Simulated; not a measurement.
# C3H12B2N2 at 2 levels of theory: results, times and hardware

C3H12B2N2 (SMILES BN(BN)CCC) has 19 atoms, and is taken here as neutral and with spin multiplicity 1. A run at the r²SCAN-D4/def2-SVP level (158 basis functions) needed 2.7 s, on 4 threads of an Arm Neoverse V1.

Neighbour distances include: C–N 1.46 Å, C–C 1.52 to 1.53 Å, B–N 1.39 to 1.45 Å, N–H 1.00 Å. Single points, run with an electronic-structure code. Hardware for each run: 4 threads of an Arm Neoverse V1.

| Method | Basis | Energy (hartree) | Wall time | Notes |
| --- | --- | --- | --- | --- |
| r²SCAN-D4 | def2-SVP (158 functions) | −280.46362 | 2.7 s | no search from other starts |
| HF | STO-3G (47 functions) | −275.57234 | 0.20 s |  |

No ratio is drawn from the two times, since the runs differ in settings.

The r²SCAN-D4/def2-SVP run was launched with `dft run input.yaml --threads 4 --pin off --max-ram 7830MiB --events-out events.jsonl --progress --plain --runs-dir runs`.

Times are wall-clock times, each measured once on a shared host, where other jobs can slow it. The program was a development build of December 2026, and later builds may differ in speed. Unless noted, its times include a search for a lower state from other starts. Results belong to these settings; their convergence is not shown here.
